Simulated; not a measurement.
# Timings for CH3FSi2: PBE, CCSD(T) and more

CH3FSi2 has 7 atoms, and is taken here as neutral and with spin multiplicity 1. A run at the CCSD(T)/def2-TZVPP level (188 basis functions) took 16 s, on 2 threads of an AMD EPYC 9R45 (Zen 5). Every run below took under a minute.

Neighbour distances: Si–Si 2.14 Å, Si–F 1.60 Å, Si–C 1.89 Å, C–H 1.09 to 1.10 Å. Single points, run with an electronic-structure code. Settings: def2-TZVPP (188 functions). Hardware for each run: 2 threads of an AMD EPYC 9R45 (Zen 5).

| Method | Energy (hartree) | Correlation energy (hartree) | HOMO–LUMO gap (eV) | Wall time | Notes |
| --- | --- | --- | --- | --- | --- |
| PBE-D4 | −718.33585 | – | – | 0.80 s |  |
| r²SCAN-D4 | −718.64985 | – | – | 1.3 s |  |
| B3LYP-D4 | −718.81872 | – | – | 0.90 s |  |
| PBE0-D4 | −718.38164 | – | 2.22 | 1.0 s |  |
| ωB97M-V | −718.67603 | – | – | 3.7 s |  |
| CCSD(T) | −717.63823 | −0.71725 | – | 16 s | 12 frozen orbitals |

At the same numerical settings on the same kind of machine, ωB97M-V took about 2.8 times as long as r²SCAN-D4, and CCSD(T) about 12 times. No ratio to r²SCAN-D4 is drawn for B3LYP-D4, because of a very short run.

The CCSD(T) run was launched with `dft run in.yaml --threads 2 --pin off --events-out ev --progress --plain --max-ram 4352MiB`.

Each time is the wall time of a single run on a host shared with other jobs, which makes it rough. The program was a development build of December 2026, and later builds may differ in speed. Unless noted, its times include a search for a lower state from other starts. The results hold for the settings shown, and need not be converged.
